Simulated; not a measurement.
# The cost of calculations on C5H14OSn

C5H14OSn has 21 atoms, and is taken here as neutral and with spin multiplicity 1. A run at the RPA@PBE/def2-TZVP level (320 basis functions) finished in 6.0 s, on 4 threads of an AMD EPYC 9R45 (Zen 5), building on an earlier run.

Neighbour distances include: Sn–O 2.03 Å, Sn–C 2.16 to 2.17 Å, C–O 1.41 Å, C–C 1.52 Å. Single points, run with an electronic-structure code. Settings: def2-TZVP (320 functions); no search from other starts; core potential; started from an earlier run. Hardware for each run: 4 threads of an AMD EPYC 9R45 (Zen 5).

| Method | Energy (hartree) | Correlation energy (hartree) | HOMO–LUMO gap (eV) | Dipole (D) | Wall time | Notes |
| --- | --- | --- | --- | --- | --- | --- |
| PBE-D4 | −488.24415 | – | 4.73 | 2.02 | 2.2 s | also forces |
| r²SCAN-D4 | −488.52129 | – | 5.46 | – | 2.8 s |  |
| LC-ωPBE | −488.47506 | – | 11.96 | – | 2.5 s |  |
| PBE0-D4 | −488.28820 | – | 7.11 | – | 3.4 s |  |
| r²SCAN0-D4 | −488.46398 | – | 7.63 | – | 3.9 s |  |
| PBE-QIDH | −488.03136 | – | – | – | 5.5 s | 10 frozen orbitals |
| MP2 | −487.23979 | −1.42786 | – | – | 3.8 s | 10 frozen orbitals |
| RPA@PBE | −488.01558 | −2.28676 | – | – | 6.0 s | 10 frozen orbitals |

No ratio to PBE-D4 is drawn for the higher levels, since the runs differ in settings.

The RPA@PBE run was launched with `dft run in.yaml --threads 4 --pin off --events-out ev --progress --plain --max-ram 4787MiB`.

Times are wall-clock times, each measured once on a host shared with other jobs, which makes it rough. The times of the program are those of a development build of December 2026. Results belong to these settings; their convergence is not shown here.
